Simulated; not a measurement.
# C4H3FN2Se at 3 levels of theory: results, times and hardware

C4H3FN2Se (SMILES FC=Cc1nc[se]n1) has 11 atoms, and is taken here as neutral and with spin multiplicity 1. A run at the CCSD(T)/def2-SVP level (145 basis functions) needed 45 s, on 4 threads of an Arm Neoverse V1. Every run below took under a minute.

Neighbour distances include: N–Se 1.81 Å, C–Se 1.88 Å, C–F 1.32 Å, C–N 1.29 to 1.38 Å. Single points, run with an electronic-structure code. Hardware for each run: 4 threads of an Arm Neoverse V1.

| Method | Basis | Energy (hartree) | Correlation energy (hartree) | Wall time | Notes |
| --- | --- | --- | --- | --- | --- |
| MP2 | def2-TZVPP (307 functions) | −2763.02024 | −1.53950 | 11 s | 16 frozen orbitals |
| CCSD(T) | def2-SVP (145 functions) | −2762.08312 | −1.33102 | 45 s | 16 frozen orbitals |

No ratio is drawn from the two times, since the runs differ in settings.

Another geometry was used too. Neighbour distances include: N–Se 1.76 Å, C–Se 1.88 Å, C–F 1.33 Å, C–N 1.28 to 1.36 Å. Single point, run with an electronic-structure code. Settings: def2-SVP (145 functions); no search from other starts. r²SCAN-D4 took 2.1 s on 4 threads of an Arm Neoverse V1. Result: energy −2764.32605 hartree.

The CCSD(T)/def2-SVP run was launched with `dft run input.yaml --threads 4 --pin off --max-ram 7830MiB --events-out events.jsonl --progress --plain --runs-dir runs`.

Each time is the wall time of a single run on a shared host, where other jobs can slow it. The times of the program are those of a development build of December 2026. Unless noted, its times include a search for a lower state from other starts. The results hold for the settings shown, and need not be converged.
